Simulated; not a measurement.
# Ga47SiO72 at 2 levels of theory: results, times and hardware

The system is a supercell of composition Ga47SiO72 with a charge of −1 per cell. A run at the HSE06 level (120 atoms, 1×1×1 shifted k mesh) finished in 53 s, on one NVIDIA GB200 GPU and 8 threads of an Arm Neoverse V2. Every run below took under a minute.

Cell: 120 atoms, edges of 12.277, 9.142 and 11.621 Å, angles of 90°, 103.7° and 90°, 10.56 Å³ per atom. Single points with forces, populations and analysis of states, computed with an electronic-structure code. Settings: a 1×1×1 shifted k mesh; no spin polarisation; symmetry off. Each one ran with one NVIDIA GB200 GPU and 8 threads of an Arm Neoverse V2.

| Method | Basis | Gap (eV) | Largest force (eV/Å) | Wall time |
| --- | --- | --- | --- | --- |
| r²SCAN | PAW, 500 eV | 0.81 | 0.129 | 5.4 s |
| HSE06 | PAW, 420 eV | 0.95 | 0.187 | 53 s |

No ratio is drawn from the two times, since the runs differ in settings. At one k point in this cell, the results of HSE06 may be off.

The HSE06 run was launched with `dft run in.yaml --threads 8 --pin off --max-ram 118750MiB --runs-dir r --events-out ev --progress --plain --backend cuda --devices 0, --max-vram 170GiB`.

Times are wall-clock times, each measured once on a host shared with other jobs, which makes it rough. Other jobs may have used the GPU too. The program was a development build of December 2026, and later builds may differ in speed. Gaps lie between the cell's highest filled and lowest empty level on the k mesh. Results belong to these settings; their convergence is not shown here.
